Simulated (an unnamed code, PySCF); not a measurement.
# C5H7N: revPBE and ωB97X

C5H7N has 13 atoms, and is taken here with a charge of +1 and with spin multiplicity 2. A run at the ωB97X-D3(BJ)/def2-TZVP level (228 basis functions) finished in 24 s in PySCF, on 1 thread of an Arm Neoverse V1.

Neighbour distances: C–N 1.37 to 1.44 Å, C–C 1.38 to 1.42 Å, C–H 1.09 to 1.10 Å. Single point, run with PySCF 2.14.0 (with in-house routines). Settings: def2-TZVP (228 functions); unrestricted; density fitting. ωB97X-D3(BJ) took 24 s on 1 thread of an Arm Neoverse V1. Result: energy −249.38811 hartree.

Another geometry was used too. Neighbour distances: C–N 1.35 to 1.42 Å, C–C 1.37 to 1.40 Å, C–H 1.04 to 1.17 Å. The geometry need not be a minimum. Single point with forces, computed with the unnamed code. Settings: def2-TZVPD (285 functions); unrestricted; revPBE. Result: energy −249.19551 hartree.

Times are wall-clock times, each measured once on a shared host, where other jobs can slow it. Results belong to these settings; their convergence is not shown here.
